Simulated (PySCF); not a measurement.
# The cost of calculations on C5H6OS

C5H6OS (SMILES CS(=O)C=C1C=C1) has 13 atoms, and is taken here as neutral and with spin multiplicity 1. A TDDFT calculation at the B3LYP/def2-SVPD level (198 basis functions) needed 33 s in PySCF, on 1 thread of an Arm Neoverse V1.

Neighbour distances: S–O 1.49 Å, C–S 1.70 to 1.93 Å, C–C 1.31 to 1.46 Å, C–H 1.06 to 1.33 Å. TDDFT calculation with polarisability and fields on a grid, run with PySCF 2.14.0 (with in-house routines). Settings: def2-SVPD (198 functions); density fitting. B3LYP (5 singlets and 2 triplets) took 33 s on 1 thread of an Arm Neoverse V1. Result: lowest singlet excitation 3.68 eV, HOMO–LUMO gap 4.44 eV.

The geometry is the same as above. NMR calculation with field gradients, a triplet excitation and fields on a grid, run with PySCF 2.14.0 (with in-house routines). Settings: pcSseg-1 (156 functions); density fitting. PBE0 took 27 s on 1 thread of an Arm Neoverse V1. Result: mean C shielding 66.5 ppm, mean H shielding 24.50 ppm, HOMO–LUMO gap 4.87 eV.

Times are wall-clock times, each measured once on a shared host, where other jobs can slow it. The results hold for the settings shown, and need not be converged.
